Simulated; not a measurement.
# WH7OBr at 2 levels of theory: results, times and hardware

WH7OBr has 10 atoms, and is taken here as neutral and with spin multiplicity 1. A geometry optimisation at the CAM-B3LYP-D4/def2-SVP level (113 basis functions) took 40 s, on 4 threads of an Arm Neoverse V2. Every run below took under a minute.

Neighbour distances at the start: W–Br 2.55 Å, W–H 1.66 to 1.71 Å, O–H 0.97 to 0.99 Å. No bond of normal length joins WH5Br and H2O, which come within 2.59 Å. Geometry optimisation, computed with an electronic-structure code. Settings: def2-SVP (113 functions); core potential. CAM-B3LYP-D4 took 40 s on 4 threads of an Arm Neoverse V2. Result: energy −2720.31577 hartree, dipole 5.29 D.

Neighbour distances at the start: W–Br 2.55 Å, W–H 1.67 to 1.73 Å, O–H 0.98 to 0.99 Å. No bond of normal length joins WH5Br and H2O, which come within 2.49 Å. Geometry optimisation, computed with an electronic-structure code. Settings: def2-SVP (113 functions); core potential. PBE took 46 s on 2 threads of an Intel Xeon 6975P-C (Granite Rapids). Result: energy −2719.84203 hartree, dipole 4.87 D.

The CAM-B3LYP-D4 run was launched with `dft run input.yaml --threads 4 --pin off --max-ram 5120MiB --backend cpu --events-out ev --progress --plain --runs-dir out`.

Times are wall-clock times, each measured once on a host shared with other jobs, which makes it rough. The program was a development build of December 2026, and later builds may differ in speed. Unless noted, its times include a search for a lower state from other starts. The results hold for the settings shown, and need not be converged.
